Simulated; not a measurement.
Timings for CH4LiNSi: PBE, CCSD(T) and more

CH4LiNSi has 8 atoms, and is taken here as neutral and with spin multiplicity 1. A run at the CCSD(T)/def2-TZVPP level (179 basis functions) took 38 s, on 2 threads of an Arm Neoverse V1. Every run below took under a minute.

Neighbour distances include: Si–N 2.01 Å, Si–C 1.89 Å, Li–Si 2.48 Å, C–N 1.25 Å. No bond of normal length joins CH2LiNSi and H2, which come within 2.16 Å. Single points, computed with an electronic-structure code. Settings: def2-TZVPP (179 functions). Each one ran with 2 threads of an Arm Neoverse V1.

Method     Energy (hartree)  Correlation energy (hartree)  HOMO–LUMO gap (eV)  Wall time  Notes
PBE-D4     −391.96841        –                             –                   2.1 s
r²SCAN-D4  −392.16421        –                             –                   4.5 s
B3LYP-D4   −392.29436        –                             –                   2.9 s
PBE0-D4    −391.99697        –                             4.52                2.9 s
ωB97M-V    −392.18157        –                             –                   10 s
CCSD(T)    −391.59404        −0.60977                      –                   38 s       7 frozen orbitals

With matching settings and hardware, r²SCAN-D4 took about 2.1 times as long as PBE-D4, ωB97M-V about 4.8 times and CCSD(T) about 18 times.

The CCSD(T) run was launched with:
    dft run in.yaml --threads 2 --pin off --events-out ev --progress --plain --max-ram 4352MiB

Times are wall-clock times, each measured once on a shared host, where other jobs can slow it. The times of the program are those of a development build of December 2026. Unless noted, its times include a search for a lower state from other starts. Results belong to these settings; their convergence is not shown here.
